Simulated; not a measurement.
# How long does CCSD(T) take for C6H5ClS?

C6H5ClS (SMILES C=Cc1ccc(Cl)s1) has 13 atoms, and is taken here as neutral and with spin multiplicity 1. A run at the CCSD(T)/def2-SVP level (145 basis functions) finished in 61 s, on 2 threads of an Arm Neoverse V2. Every run below took under five minutes.

Neighbour distances: C–Cl 1.72 Å, C–S 1.74 to 1.75 Å, C–C 1.34 to 1.45 Å, C–H 1.09 to 1.10 Å. Single points, run with an electronic-structure code. Hardware for each run: 2 threads of an Arm Neoverse V2.
- MP2 (def2-TZVPP, 340 functions; 16 frozen orbitals): 25 s; energy −1088.52643 hartree, correlation energy −1.31569 hartree
- CCSD(T) (def2-SVP, 145 functions; 16 frozen orbitals): 61 s; energy −1087.81129 hartree, correlation energy −1.15421 hartree

No cost ratio is given, since the runs differ in settings.

Another geometry was used too. Neighbour distances: C–Cl 1.71 Å, C–S 1.73 to 1.74 Å, C–C 1.33 to 1.44 Å, C–H 1.07 to 1.08 Å. Single point, computed with an electronic-structure code. Settings: def2-SVP (145 functions); no search from other starts. r²SCAN-D4 took 4.5 s on 2 threads of an Arm Neoverse V2. Result: energy −1089.37554 hartree, HOMO–LUMO gap 3.40 eV.

The CCSD(T)/def2-SVP run was launched with `dft run input.yaml --threads 2 --pin off --max-ram 5220MiB --events-out events.jsonl --progress --plain --runs-dir runs`.

Times are wall-clock times, each measured once on a shared host, where other jobs can slow it. The program was a development build of December 2026, and later builds may differ in speed. Unless noted, its times include a search for a lower state from other starts. The results hold for the settings shown, and need not be converged.
